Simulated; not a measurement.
# The cost of calculations on Sr5Te4

Sr5Te4 has 9 atoms, and is taken here with a charge of +1 and with spin multiplicity 4, which need not be its ground state. A run at the MP2/def2-SVP level (219 basis functions) took 36 s, on 4 threads of an Arm Neoverse V1, building on an earlier run. Every run below took under five minutes.

Neighbour distances: Sr–Te 3.09 to 3.57 Å, Sr–Sr 3.85 to 4.32 Å. Single points, computed with an electronic-structure code. Settings: def2-SVP (219 functions); unrestricted; no search from other starts; core potential; started from an earlier run. Each one ran with 4 threads of an Arm Neoverse V1.
- LDA: 9.0 s; energy −1223.86761 hartree
- PBE-D4: 22 s; energy −1225.89584 hartree
- r²SCAN-D4: 63 s; energy −1226.41997 hartree
- PBE0-D4: 39 s; energy −1225.95313 hartree
- PBE-QIDH (16 frozen orbitals): 80 s; energy −1224.38077 hartree
- MP2 (16 frozen orbitals): 36 s; energy −1220.99398 hartree, correlation energy −0.88550 hartree

No ratio to PBE-D4 is drawn for the higher levels, because of a start from an earlier run.

The MP2 run was launched with `dft run in.yaml --threads 4 --pin off --events-out ev --progress --plain --max-ram 6963MiB`.

Each time is the wall time of a single run on a shared host, where other jobs can slow it. The times of the program are those of a development build of December 2026. The results hold for the settings shown, and need not be converged.
